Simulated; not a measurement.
# CH3AlF2S: results and run times by method

CH3AlF2S has 8 atoms, and is taken here as neutral and with spin multiplicity 1. A run at the CCSD(T)/def2-TZVPP level (219 basis functions) took 2.5 min, on 2 threads of an Arm Neoverse V1. Every run below took under five minutes.

Neighbour distances include: Al–S 2.25 Å, Al–F 1.65 to 1.96 Å, C–S 1.78 Å, C–F 1.48 Å. Single points, computed with an electronic-structure code. Each run used 2 threads of an Arm Neoverse V1.

| Method | Basis | Energy (hartree) | Correlation energy (hartree) | HOMO–LUMO gap (eV) | Dipole (D) | Wall time | Notes |
| --- | --- | --- | --- | --- | --- | --- | --- |
| LDA | def2-TZVPP (219 functions) | −876.39382 | – | 4.22 | – | 1.8 s |  |
| BLYP-D4 | def2-TZVPP (219 functions) | −880.43525 | – | 4.36 | – | 3.0 s |  |
| B97M-V | def2-TZVPP (219 functions) | −880.22623 | – | 5.08 | – | 13 s |  |
| r²SCAN-D4 | def2-TZVPP (219 functions) | −880.29915 | – | 5.04 | 3.15 | 7.5 s | also forces |
| HSE06-D4 | def2-TZVPP (219 functions) | −879.94250 | – | 5.85 | – | 5.5 s |  |
| PBE0-D4 | def2-TZVPP (219 functions) | −879.96666 | – | 6.63 | – | 4.7 s |  |
| r²SCAN0-D4 | def2-TZVPP (219 functions) | −880.25857 | – | 7.03 | – | 8.0 s |  |
| B2PLYP | def2-TZVPP (219 functions) | −880.07347 | – | – | – | 7.5 s | 13 frozen orbitals |
| MP2 | def2-QZVPP (401 functions) | −879.21185 | −1.00290 | – | – | 26 s | 13 frozen orbitals |
| RPA@PBE | def2-TZVPP (219 functions) | −879.57352 | −1.46095 | – | – | 7.5 s | 13 frozen orbitals |
| CCSD(T) | def2-TZVPP (219 functions) | −879.16469 | −0.98588 | – | – | 2.5 min | 13 frozen orbitals |

On like hardware and at like settings, B2PLYP/def2-TZVPP took about 4.2 times as long as LDA/def2-TZVPP, RPA@PBE/def2-TZVPP about 4.2 times and CCSD(T)/def2-TZVPP about 82 times. No ratio to LDA/def2-TZVPP is drawn for r²SCAN-D4/def2-TZVPP or MP2/def2-QZVPP, since the runs differ in settings.

The CCSD(T)/def2-TZVPP run was launched with `dft run in.yaml --threads 2 --pin off --events-out ev --progress --plain --max-ram 4352MiB`.

Each time is the wall time of a single run on a host shared with other jobs, which makes it rough. The program was a development build of December 2026, and later builds may differ in speed. Unless noted, its times include a search for a lower state from other starts. Results belong to these settings; their convergence is not shown here.
